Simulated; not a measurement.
# C3H2Al: results and run times by method

C3H2Al (SMILES [C-]#C[CH-][AlH+]) has 6 atoms, and is taken here with a charge of −1 and with spin multiplicity 1. A run at the r²SCAN-D4/def2-SVPD level (100 basis functions) finished in 3.6 s, on 1 thread of an Arm Neoverse V1. Every run below took under ten seconds.

Neighbour distances: Al–C 1.93 Å, C–C 1.25 to 1.40 Å, Al–H 1.78 Å, C–H 1.14 Å. Single points, run with an electronic-structure code. Each one ran with 1 thread of an Arm Neoverse V1.

| Method | Basis | Energy (hartree) | Wall time | Notes |
| --- | --- | --- | --- | --- |
| r²SCAN-D4 | def2-SVPD (100 functions) | −357.48464 | 3.6 s | no search from other starts |
| HF | STO-3G (26 functions) | −351.85046 | 0.12 s |  |

No ratio is drawn from the two times, since the runs differ in settings.

The r²SCAN-D4/def2-SVPD run was launched with `dft run input.yaml --threads 1 --pin off --max-ram 2610MiB --events-out events.jsonl --progress --plain --runs-dir runs`.

Each time is the wall time of a single run on a shared host, where other jobs can slow it. The times of the program are those of a development build of December 2026. Unless noted, its times include a search for a lower state from other starts. Results belong to these settings; their convergence is not shown here.
